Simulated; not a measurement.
# Timings for GaAlSbNH4: HF and r²SCAN

GaAlSbNH4 has 8 atoms, and is taken here as neutral and with spin multiplicity 1. A run at the r²SCAN-D4/def2-SVP level (110 basis functions) took 2.7 s, on 2 threads of an Arm Neoverse V2. Every run below took under ten seconds.

Neighbour distances include: Al–Sb 3.01 Å, Sb–N 1.85 Å, Ga–Al 2.94 Å, Ga–N 2.01 Å. Single points, computed with an electronic-structure code. Hardware for each run: 2 threads of an Arm Neoverse V2.
- r²SCAN-D4 (def2-SVP, 110 functions; no search from other starts; core potential): 2.7 s; energy −2464.30812 hartree, HOMO–LUMO gap 1.90 eV
- HF (STO-3G, 63 functions): 4.2 s; energy −8447.20283 hartree

No ratio is drawn from the two times, since the runs differ in settings.

The r²SCAN-D4/def2-SVP run was launched with `dft run input.yaml --threads 2 --pin off --max-ram 4350MiB --events-out events.jsonl --progress --plain --runs-dir runs`.

Each time is the wall time of a single run on a shared host, where other jobs can slow it. The program was a development build of December 2026, and later builds may differ in speed. Unless noted, its times include a search for a lower state from other starts. The results hold for the settings shown, and need not be converged.
